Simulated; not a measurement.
# What PBE and r²SCAN cost for FePbO3

The system is a crystal of composition FePbO3. A run at the r²SCAN level (10 atoms, 6×6×6 k mesh) needed 4.0 min, on 1 thread of an Intel Xeon Platinum 8488C (Sapphire Rapids). Every run below took under five minutes.

Starting cell: 10 atoms, space group P6_3/mmc, edges of 5.521, 5.521 and 4.808 Å, angles of 90°, 90° and 120°, 12.69 Å³ per atom. Relaxation of cell and atoms, computed with an electronic-structure code. Further output: populations. Settings: plane waves to 420 eV with PAW; a 6×6×6 k mesh; spin-polarised. PBE took 60 s on 3 threads of an Intel Xeon Platinum 8488C (Sapphire Rapids). Result: relaxed volume 12.69 Å³/atom, no gap, net moment 4.00 μB.

The cell is the same as at the start above. Single point with forces, stress and populations, run with an electronic-structure code. Settings: plane waves to 500 eV with PAW; a 6×6×6 k mesh; spin-polarised. r²SCAN took 4.0 min on 1 thread of an Intel Xeon Platinum 8488C (Sapphire Rapids). Result: no gap, pressure −5.1 GPa, net moment 4.00 μB.

The r²SCAN run was launched with `dft run input.yaml --threads 1 --pin off --max-ram 2560MiB --backend cpu --events-out ev --progress --plain --runs-dir out`.

Times are wall-clock times, each measured once on a shared host, where other jobs can slow it. The program was a development build of December 2026, and later builds may differ in speed. With spin, its times can include a search for a lower state. Some runs may not have reached the lowest state. Results belong to these settings; their convergence is not shown here.
